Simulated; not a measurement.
# Timings for C6H6ClNS: r²SCAN, CCSD(T) and more

C6H6ClNS (SMILES Nc1ccc(Cl)c(S)c1) has 15 atoms, and is taken here as neutral and with spin multiplicity 1. A run at the CCSD(T)/def2-SVP level (164 basis functions) needed 71 s, on 4 threads of an Arm Neoverse V1. Every run below took under five minutes.

Neighbour distances include: C–Cl 1.76 Å, C–S 1.77 Å, C–N 1.38 Å, C–C 1.39 to 1.41 Å. Single points, computed with an electronic-structure code. Each one ran with 4 threads of an Arm Neoverse V1.

| Method | Basis | Energy (hartree) | Correlation energy (hartree) | Wall time | Notes |
| --- | --- | --- | --- | --- | --- |
| MP2 | def2-TZVPP (385 functions) | −1143.82519 | −1.52254 | 20 s | 17 frozen orbitals |
| CCSD(T) | def2-SVP (164 functions) | −1143.01619 | −1.32487 | 71 s | 17 frozen orbitals |

No ratio is drawn from the two times, since the runs differ in settings.

Another geometry was used too. Neighbour distances include: C–Cl 1.74 Å, C–S 1.76 Å, C–N 1.37 Å, C–C 1.38 to 1.40 Å. Single point, computed with an electronic-structure code. Settings: def2-SVP (164 functions); no search from other starts. r²SCAN-D4 took 3.3 s on 4 threads of an Arm Neoverse V1. Result: energy −1144.70689 hartree.

The CCSD(T)/def2-SVP run was launched with `dft run input.yaml --threads 4 --pin off --max-ram 7830MiB --events-out events.jsonl --progress --plain --runs-dir runs`.

Times are wall-clock times, each measured once on a shared host, where other jobs can slow it. The program was a development build of December 2026, and later builds may differ in speed. Unless noted, its times include a search for a lower state from other starts. The results hold for the settings shown, and need not be converged.
